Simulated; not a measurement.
# How long does r²SCAN take for C4H4Ca?

C4H4Ca has 9 atoms, and is taken here as neutral and with spin multiplicity 1. A run at the r²SCAN-D4/def2-SVP level (100 basis functions) took 3.9 s, on 2 threads of an Intel Xeon at 2.5 GHz (Skylake/Cascade Lake). Every run below took under ten seconds.

Neighbour distances: Ca–C 2.27 to 2.91 Å, C–C 1.39 to 1.69 Å, Ca–H 1.76 Å, C–H 1.08 to 1.10 Å. Single points, run with an electronic-structure code. Hardware for each run: 2 threads of an Intel Xeon at 2.5 GHz (Skylake/Cascade Lake).

| Method | Basis | Energy (hartree) | HOMO–LUMO gap (eV) | Wall time | Notes |
| --- | --- | --- | --- | --- | --- |
| r²SCAN-D4 | def2-SVP (100 functions) | −831.88920 | 3.09 | 3.9 s | no search from other starts |
| HF | STO-3G (37 functions) | −821.59881 | – | 0.57 s |  |

No cost ratio is given, since the runs differ in settings.

The r²SCAN-D4/def2-SVP run was launched with `dft run input.yaml --threads 2 --pin off --max-ram 4350MiB --events-out events.jsonl --progress --plain --runs-dir runs`.

Each time is the wall time of a single run on a shared host, where other jobs can slow it. The program was a development build of December 2026, and later builds may differ in speed. Unless noted, its times include a search for a lower state from other starts. Results belong to these settings; their convergence is not shown here.
